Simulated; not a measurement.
# How long does r²SCAN take for C2H2BBe?

C2H2BBe has 6 atoms, and is taken here with a charge of +1 and with spin multiplicity 1. A run at the r²SCAN-D4/def2-SVP level (61 basis functions) finished in 2.9 s, on 1 thread of an Intel Xeon at 2.5 GHz (Skylake/Cascade Lake). Every run below took under ten seconds.

Neighbour distances: C–C 1.31 Å, B–C 1.39 Å, Be–B 1.72 Å, C–H 1.08 Å. Single points, run with an electronic-structure code. Each run used 1 thread of an Intel Xeon at 2.5 GHz (Skylake/Cascade Lake).

| Method | Basis | Energy (hartree) | Wall time | Notes |
| --- | --- | --- | --- | --- |
| r²SCAN-D4 | def2-SVP (61 functions) | −116.38594 | 2.9 s | no search from other starts |
| HF | STO-3G (22 functions) | −114.35084 | 0.67 s |  |

No cost ratio is given, since the runs differ in settings.

The r²SCAN-D4/def2-SVP run was launched with `dft run input.yaml --threads 1 --pin off --max-ram 2610MiB --events-out events.jsonl --progress --plain --runs-dir runs`.

Times are wall-clock times, each measured once on a host shared with other jobs, which makes it rough. The program was a development build of December 2026, and later builds may differ in speed. Unless noted, its times include a search for a lower state from other starts. The results hold for the settings shown, and need not be converged.
